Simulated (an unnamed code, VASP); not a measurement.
Mg3P4Te: results and run times by method

The system is a crystal of composition Mg3P4Te. A relaxation of cell and atoms at the r²SCAN+rVV10 level (8 atoms, 6×6×6 k mesh) finished in 41 min in VASP, with 1 MPI rank on an AMD EPYC 9R14 (Zen 4).

Starting cell: 8 atoms, space group I-43m, edges of 5.784 Å, angles of 109.5°, 18.62 Å³ per atom. Relaxation of cell and atoms, computed with VASP 6.6.1. Settings: plane waves to 660 eV with PAW (Mg, P, Te); a 6×6×6 k mesh; no spin polarisation. r²SCAN+rVV10 took 41 min with 1 MPI rank on an AMD EPYC 9R14 (Zen 4). Result: relaxed volume 19.57 Å³/atom, no gap.

The time of r²SCAN+rVV10 includes a first relaxation with PBE, which took 4.6 min.

Starting cell: 8 atoms, space group P1, edges of 5.770, 5.826 and 5.706 Å, angles of 111°, 109.7° and 108.8°, 18.21 Å³ per atom. Relaxation of cell and atoms, run with the unnamed code. Further output: fields on a grid. Settings: plane waves to 420 eV with PAW; a 4×4×4 k mesh; no spin polarisation; PBEsol on 4 threads of an AMD EPYC 9R45 (Zen 5). Result: relaxed volume 19.24 Å³/atom, no gap.

Each step of the r²SCAN+rVV10 run was launched with:
    mpirun -np 1 vasp_std > vasp.out

Each time is the wall time of a single run on a shared host, where other jobs can slow it. The unnamed code was a development build of December 2026. Results belong to these settings; their convergence is not shown here.
